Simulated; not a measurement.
# SiH3O3F: results and run times by method

SiH3O3F has 8 atoms, and is taken here as neutral and with spin multiplicity 1. A run at the CCSD(T)/def2-TZVPP level (208 basis functions) finished in 62 s, on 4 threads of an Arm Neoverse V2. Every run below took under five minutes.

Neighbour distances: Si–F 1.59 Å, Si–O 1.62 Å, O–H 0.96 Å. The geometry need not be a minimum. Single points, run with an electronic-structure code. Each one ran with 4 threads of an Arm Neoverse V2.

| Method | Basis | Energy (hartree) | Correlation energy (hartree) | HOMO–LUMO gap (eV) | Wall time | Notes |
| --- | --- | --- | --- | --- | --- | --- |
| LDA | def2-TZVPP (208 functions) | −613.81480 | – | – | 0.65 s |  |
| PBE-D4 | def2-TZVPP (208 functions) | −616.73392 | – | – | 1.1 s |  |
| B97M-V | def2-TZVPP (208 functions) | −617.03621 | – | – | 4.3 s |  |
| r²SCAN-D4 | def2-TZVPP (208 functions) | −617.04580 | – | – | 2.1 s |  |
| B3LYP-D4 | def2-TZVPP (208 functions) | −617.24503 | – | – | 1.7 s |  |
| PBE0-D4 | def2-TZVPP (208 functions) | −616.76252 | – | 10.15 | 1.4 s |  |
| ωB97M-V | def2-TZVPP (208 functions) | −617.11556 | – | – | 4.2 s |  |
| PBE-QIDH | def2-TZVPP (208 functions) | −616.64237 | – | – | 2.7 s | 9 frozen orbitals |
| MP2 | def2-QZVPP (388 functions) | −616.32674 | −1.17436 | – | 9.0 s | 9 frozen orbitals |
| RPA@PBE | def2-TZVPP (208 functions) | −616.69489 | −1.62922 | – | 2.7 s | 9 frozen orbitals |
| CCSD(T) | def2-TZVPP (208 functions) | −616.25077 | −1.12437 | – | 62 s | 9 frozen orbitals |

At the same numerical settings on the same kind of machine, PBE-QIDH/def2-TZVPP took about 2.6 times as long as PBE-D4/def2-TZVPP, RPA@PBE/def2-TZVPP about 2.5 times and CCSD(T)/def2-TZVPP about 59 times. No ratio to PBE-D4/def2-TZVPP is drawn for MP2/def2-QZVPP, since the runs differ in settings.

The CCSD(T)/def2-TZVPP run was launched with `dft run in.yaml --threads 4 --pin off --events-out ev --progress --plain --max-ram 9574MiB`.

Times are wall-clock times, each measured once on a shared host, where other jobs can slow it. The program was a development build of December 2026, and later builds may differ in speed. Unless noted, its times include a search for a lower state from other starts. Results belong to these settings; their convergence is not shown here.
